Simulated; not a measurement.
What PBEsol and HSE06 cost for CuAl32N32

The system is a supercell of composition CuAl32N32 with a charge of +1 per cell. A run at the HSE06 level (65 atoms, 1×1×1 shifted k mesh) needed 13 s, on one NVIDIA GB300 GPU and 8 threads of an Arm Neoverse V2.

Cell: 65 atoms, edges of 8.755 Å, angles of 90°, 10.33 Å³ per atom. Single point with forces, populations and analysis of states, run with an electronic-structure code. Settings: plane waves to 420 eV with PAW; a 1×1×1 shifted k mesh; no spin polarisation; symmetry off. HSE06 took 13 s on one NVIDIA GB300 GPU and 8 threads of an Arm Neoverse V2. Result: gap 4.41 eV, largest force 0.169 eV/Å.

Starting cell: 65 atoms, edges of 8.755 Å, angles of 90°, 10.33 Å³ per atom. Its atoms' positions may differ from those above. Relaxation of the atoms, run with an electronic-structure code. Further output: populations. Settings: plane waves to 420 eV with PAW; a 1×1×1 shifted k mesh; no spin polarisation; symmetry off. PBEsol took 4.6 s on one NVIDIA GB300 GPU and 8 threads of an Arm Neoverse V2. Result: gap 2.73 eV.

The HSE06 run was launched with:
    dft run in.yaml --threads 8 --pin off --max-ram 118750MiB --runs-dir r --events-out ev --progress --plain --backend cuda --devices 0,

Times are wall-clock times, each measured once on a host shared with other jobs, which makes it rough. Other jobs may have used the GPU too. The times of the program are those of a development build of December 2026. Gaps lie between the cell's highest filled and lowest empty level on the k mesh. The 1×1×1 mesh is coarse, and a denser one would cost more. Results belong to these settings; their convergence is not shown here.
